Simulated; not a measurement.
Timings for C3H7LiSn: HF and r²SCAN

C3H7LiSn has 12 atoms, and is taken here as neutral and with spin multiplicity 1. A run at the r²SCAN-D4/def2-SVP level (112 basis functions) needed 3.3 s, on 2 threads of an Arm Neoverse V1.

Neighbour distances include: Sn–C 2.22 Å, Li–Sn 2.92 Å, C–C 1.33 to 1.49 Å, Li–C 2.21 to 2.38 Å. Single points, computed with an electronic-structure code. Each one ran with 2 threads of an Arm Neoverse V1.

Method     Basis                     Energy (hartree)  Wall time  Notes
r²SCAN-D4  def2-SVP (112 functions)  −340.14550        3.3 s      no search from other starts; core potential
HF         STO-3G (54 functions)     −6086.81959       0.54 s

No cost ratio is given, since the runs differ in settings.

The r²SCAN-D4/def2-SVP run was launched with:
    dft run input.yaml --threads 2 --pin off --max-ram 4350MiB --events-out events.jsonl --progress --plain --runs-dir runs

Each time is the wall time of a single run on a host shared with other jobs, which makes it rough. The program was a development build of December 2026, and later builds may differ in speed. Unless noted, its times include a search for a lower state from other starts. Results belong to these settings; their convergence is not shown here.
